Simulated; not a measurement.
# The cost of calculations on LaAuIn2

The system is a crystal of composition LaAuIn2. A relaxation of cell and atoms at the r²SCAN level (8 atoms, 6×6×3 k mesh) finished in 1.9 min, on 2 threads of an Intel Xeon 6975P-C (Granite Rapids), building on an earlier run. Every run below took under five minutes.

Starting cell: 8 atoms, space group Cmcm, edges of 4.640, 5.950 and 7.469 Å, angles of 90°, 90° and 67.1°, 23.74 Å³ per atom. Relaxation of cell and atoms, computed with an electronic-structure code. Further output: DOS, Bader charges, populations and fields on a grid. Settings: plane waves to 500 eV with PAW; a 6×6×3 k mesh; no spin polarisation; started from an earlier run. r²SCAN took 1.9 min on 2 threads of an Intel Xeon 6975P-C (Granite Rapids). Result: relaxed volume 24.68 Å³/atom, no gap.

Starting cell: 8 atoms, space group Cmcm, edges of 4.720, 6.039 and 7.858 Å, angles of 90°, 90° and 67°, 25.77 Å³ per atom. Relaxation of cell and atoms, run with an electronic-structure code. Further output: DOS, Bader charges, populations and fields on a grid. Settings: plane waves to 420 eV with PAW; a 6×6×3 k mesh; no spin polarisation; started from an earlier run. PBE took 96 s on 2 threads of an Intel Xeon Platinum 8488C (Sapphire Rapids). Result: relaxed volume 25.21 Å³/atom, no gap.

The r²SCAN run was launched with `dft run input.yaml --threads 2 --pin off --max-ram 3584MiB --backend cpu --events-out ev --progress --plain --runs-dir out`.

Each time is the wall time of a single run on a shared host, where other jobs can slow it. The times of the program are those of a development build of December 2026. The results hold for the settings shown, and need not be converged.
